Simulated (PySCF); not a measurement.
# How long does B3LYP take for C5H14Si2?

C5H14Si2 (SMILES CC(C)[SiH2]C=C[SiH3]) has 21 atoms, and is taken here as neutral and with spin multiplicity 1. A TDDFT calculation at the B3LYP/def2-SVPD level (260 basis functions) took 24 s in PySCF, on 1 thread of an AMD EPYC 9R45 (Zen 5). Every run below took under a minute.

Neighbour distances: Si–C 1.87 to 1.90 Å, C–C 1.35 to 1.53 Å, Si–H 1.49 to 1.50 Å, C–H 1.10 to 1.11 Å. TDDFT calculation with polarisability, computed with PySCF 2.14.0 (with in-house routines). Settings: def2-SVPD (260 functions); density fitting; continuum solvent, tetrahydrofuran. B3LYP (6 singlets) took 24 s on 1 thread of an AMD EPYC 9R45 (Zen 5). Result: lowest singlet excitation 5.53 eV, HOMO–LUMO gap 6.36 eV.

The geometry is the same as above. NMR calculation, run with PySCF 2.14.0 (with in-house routines). Settings: pcSseg-1 (203 functions); density fitting; continuum solvent, tetrahydrofuran. PBE0 took 16 s on 1 thread of an AMD EPYC 9R45 (Zen 5). Result: mean C shielding 110.5 ppm, mean H shielding 28.24 ppm, HOMO–LUMO gap 6.81 eV.

Each time is the wall time of a single run on a shared host, where other jobs can slow it. Results belong to these settings; their convergence is not shown here.
